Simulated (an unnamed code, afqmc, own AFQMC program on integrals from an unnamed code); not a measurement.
# What PBE and CCSD(T) cost for SBr

SBr has 2 atoms, and is taken here with a charge of +1 and with spin multiplicity 1. A run at the CCSD(T)/def2-QZVPP level (159 basis functions) took 21 s in the unnamed code, on 1 thread of an Arm Neoverse V2.

Neighbour distances: S–Br 2.03 Å. Single points, computed with the unnamed code.

| Method | Basis | Energy (hartree) | Correlation energy (hartree) | Wall time | Hardware | Notes |
| --- | --- | --- | --- | --- | --- | --- |
| BLYP | def2-QZVPP (159 functions) | −2972.08553 | – | 23 s | 1 thread, Arm Neoverse V2 | unrestricted |
| PBE | def2-QZVPP (159 functions) | −2971.49423 | – | 17 s | 1 thread, Arm Neoverse V2 | unrestricted |
| B97M-V | def2-QZVPP (159 functions) | −2971.46388 | – | 61 s | 1 thread, Arm Neoverse V2 | unrestricted |
| r²SCAN | def2-QZVPP (159 functions) | −2971.99689 | – | 57 s | 1 thread, Arm Neoverse V2 | unrestricted |
| HF | def2-QZVPP (159 functions) | −2969.66371 | – | 20 s | 1 thread, Arm Neoverse V2 | unrestricted |
| B3LYP | def2-QZVPP (159 functions) | −2972.08460 | – | 28 s | 1 thread, Arm Neoverse V2 | unrestricted |
| PBE0 | def2-QZVPP (159 functions) | −2971.60086 | – | 25 s | 1 thread, Arm Neoverse V2 | unrestricted |
| ωB97M-V | def2-QZVPP (159 functions) | −2971.86331 | – | 59 s | 1 thread, Arm Neoverse V2 | unrestricted |
| B2PLYP | def2-QZVPP (159 functions) | −2971.50038 | – | 37 s | 1 thread, Arm Neoverse V2 | 19 frozen orbitals; unrestricted |
| MP2 | STO-3G (27 functions) | −2937.60120 | −0.03851 | 1.4 s | 1 thread, Arm Neoverse V1 | 14 frozen orbitals; unrestricted |
| RPA@PBE | cc-pVDZ (45 functions) | −2969.90397 | −0.38080 | 10 s | 1 thread, Arm Neoverse V1 | 19 frozen orbitals; unrestricted |
| CCSD(T) | def2-TZVPP (90 functions) | −2969.91640 | −0.36645 | 7.0 s | 1 × NVIDIA H100 + 1 thread, AMD EPYC 7R13 (Zen 3) | 19 frozen orbitals |
| CCSD(T) | def2-QZVPP (159 functions) | −2970.00632 | −0.39466 | 21 s | 1 thread, Arm Neoverse V2 | 19 frozen orbitals |

No ratio to PBE/def2-QZVPP is drawn for the higher levels, because of different hardware or settings or searches for a lower state. ⟨S²⟩ of the unrestricted determinant reaches 1.04, against 0.00 for a pure spin state.

The geometry is the same as above. Single point, run with afqmc (an in-house AFQMC program). Settings: cc-pVDZ (45 functions); 12 correlated electrons; integrals made beforehand. AFQMC/HF (phaseless, with the HF trial state; statistical error 1.69 millihartree) result: energy −2969.78251 hartree.

The CCSD(T)/def2-QZVPP run was launched with `dft run in.yaml --threads 1 --pin off --events-out ev --progress --plain --max-ram 2393MiB`.

Each time is the wall time of a single run on a shared host, where other jobs can slow it. Other jobs may have used the GPU too. The unnamed code was a development build of December 2026, and later builds may differ in speed. Unless noted, its times include a search for a lower state from other starts. The results hold for the settings shown, and need not be converged.
